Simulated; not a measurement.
# What PBE and HSE06 cost for C64H

The system is a supercell of composition C64H with a charge of +1 per cell. A run at the HSE06 level (65 atoms, 1×1×1 shifted k mesh) needed 11 s, on one NVIDIA H100 GPU and 2 threads of an AMD EPYC 7R13 (Zen 3).

Cell: 65 atoms, edges of 7.108 Å, angles of 90°, 5.52 Å³ per atom. Single points with forces, populations and analysis of states, run with an electronic-structure code. Settings: a 1×1×1 shifted k mesh; no spin polarisation; symmetry off. Hardware for each run: one NVIDIA H100 GPU and 2 threads of an AMD EPYC 7R13 (Zen 3).

| Method | Basis | Gap (eV) | Largest force (eV/Å) | Wall time |
| --- | --- | --- | --- | --- |
| LDA | PAW, 420 eV | 3.32 | 0.065 | 3.7 s |
| PBE | PAW, 420 eV | 3.39 | 0.240 | 3.8 s |
| r²SCAN | PAW, 500 eV | 3.73 | 0.613 | 5.2 s |
| HSE06 | PAW, 420 eV | – | 0.432 | 11 s |

No ratio to PBE is drawn for r²SCAN or HSE06, because of different settings or a GPU on a shared host. At one k point in this cell, the results of HSE06 may be off.

The HSE06 run was launched with `dft run in.yaml --threads 2 --pin off --max-ram 20900MiB --runs-dir r --events-out ev --progress --plain --backend cuda --devices 0, --max-vram 18GiB`.

Each time is the wall time of a single run on a host shared with other jobs, which makes it rough. Other jobs may have used the GPU too. The times of the program are those of a development build of December 2026. Gaps lie between the cell's highest filled and lowest empty level on the k mesh. The 1×1×1 mesh is coarse, and a denser one would cost more. The results hold for the settings shown, and need not be converged.
